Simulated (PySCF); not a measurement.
MoH2OF6: results and run times by method

MoH2OF6 has 10 atoms, and is taken here as neutral and with spin multiplicity 1. A run at the CCSD(T)/def2-SVP level (139 basis functions) needed 11 min in PySCF, on 2 threads of an Intel Xeon Platinum 8259CL (Cascade Lake).

Neighbour distances include: Mo–F 1.81 to 2.21 Å, Mo–O 2.04 Å, Mo–H 2.25 Å, F–H 1.08 Å. The geometry comes from a search for a transition state. Single points, run with PySCF 2.14.0. Settings: density fitting; core potential. Each run used 2 threads of an Intel Xeon Platinum 8259CL (Cascade Lake).

Method     Basis                       Energy (hartree)  Correlation energy (hartree)  HOMO–LUMO gap (eV)  Dipole (D)  Wall time  Notes
PBE-D4     def2-TZVPP (301 functions)  −743.64310        –                             3.25                2.27        52 s
SVWN5      def2-TZVPP (301 functions)  −739.85040        –                             3.26                2.35        44 s
r²SCAN-D4  def2-TZVPP (301 functions)  −744.00726        –                             3.58                2.35        75 s
B3LYP-D4   def2-TZVPP (301 functions)  −744.23898        –                             5.12                2.40        32 s
PBE0-D4    def2-TZVPP (301 functions)  −743.54119        –                             5.64                2.41        32 s
ωB97M-V    def2-TZVPP (301 functions)  −743.93173        –                             10.27               2.37        2.9 min
B2PLYP     def2-TZVPP (301 functions)  −743.75667        –                             –                   –           36 s       7 frozen orbitals
MP2        def2-TZVPP (301 functions)  −742.95438        −2.39791                      –                   –           14 s       7 frozen orbitals
CCSD(T)    def2-SVP (139 functions)    −741.46268        −1.81647                      –                   –           11 min     7 frozen orbitals

At the same numerical settings on the same kind of machine, ωB97M-V/def2-TZVPP took about 3.4 times as long as PBE-D4/def2-TZVPP, B2PLYP/def2-TZVPP about 0.69 times and MP2/def2-TZVPP about 0.26 times. A ratio under one can come from fewer iterations or a quieter host. No ratio to PBE-D4/def2-TZVPP is drawn for CCSD(T)/def2-SVP, since the runs differ in settings.

The CCSD(T)/def2-SVP run was launched with:
    python input.py

Times are wall-clock times, each measured once on a host shared with other jobs, which makes it rough. The results hold for the settings shown, and need not be converged.
